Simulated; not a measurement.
# Timings for Cd36HS36: r²SCAN and HSE06

The system is a supercell of composition Cd36HS36 with a charge of +1 per cell. A run at the HSE06 level (73 atoms, 1×1×1 shifted k mesh) took 48 s, on one NVIDIA H100 GPU and 4 threads of an AMD EPYC 7R13 (Zen 3).

Cell: 73 atoms, edges of 12.492, 12.492 and 13.535 Å, angles of 90°, 90° and 120°, 25.06 Å³ per atom. Single points with forces, run with an electronic-structure code. Settings: a 1×1×1 shifted k mesh; no spin polarisation. Hardware for each run: one NVIDIA H100 GPU and 4 threads of an AMD EPYC 7R13 (Zen 3).
- r²SCAN (plane waves to 500 eV with PAW (an earlier set)): 6.9 s; gap 2.84 eV, largest force 0.035 eV/Å
- HSE06 (plane waves to 420 eV with PAW (an earlier set)): 48 s; gap 3.45 eV, largest force 0.084 eV/Å

No cost ratio is given, since the runs differ in settings.

Times are wall-clock times, each measured once on a shared host, where other jobs can slow it. Other jobs may have used the GPU too. The program was a development build of December 2026, and later builds may differ in speed. Gaps lie between the cell's highest filled and lowest empty level on the k mesh. Results belong to these settings; their convergence is not shown here.
